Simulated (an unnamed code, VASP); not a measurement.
# The cost of calculations on Si8C8H2

The system is a slab of composition Si8C8H2. A run at the HSE06 level (18 atoms, 9×9×1 k mesh) needed 1.9 min in the unnamed code, on 4 threads of an Arm Neoverse V2.

Starting cell: 18 atoms, edges of 3.081, 3.081 and 34.869 Å, angles of 90°, 90° and 120°. Relaxation of the atoms, run with VASP 6.6.1. Settings: plane waves to 520 eV with PAW (C, H, Si); a 16×16×1 k mesh; no spin polarisation; PBE. Result: gap 2.36 eV.

The cell is the same as at the start above. Single point with forces and fields on a grid, run with the unnamed code. Settings: plane waves to 420 eV with PAW; a 9×9×1 k mesh; no spin polarisation. HSE06 took 1.9 min on 4 threads of an Arm Neoverse V2. Result: gap 3.23 eV, largest force 0.620 eV/Å.

The forces show that the atoms are well away from equilibrium.

The HSE06 run was launched with `dft run input.yaml --threads 4 --pin off --max-ram 16384MiB --backend cpu --events-out ev --progress --plain --runs-dir out`.

Each time is the wall time of a single run on a host shared with other jobs, which makes it rough. The times of the unnamed code are those of a development build of December 2026. Gaps lie between the cell's highest filled and lowest empty level on the k mesh. The results hold for the settings shown, and need not be converged.
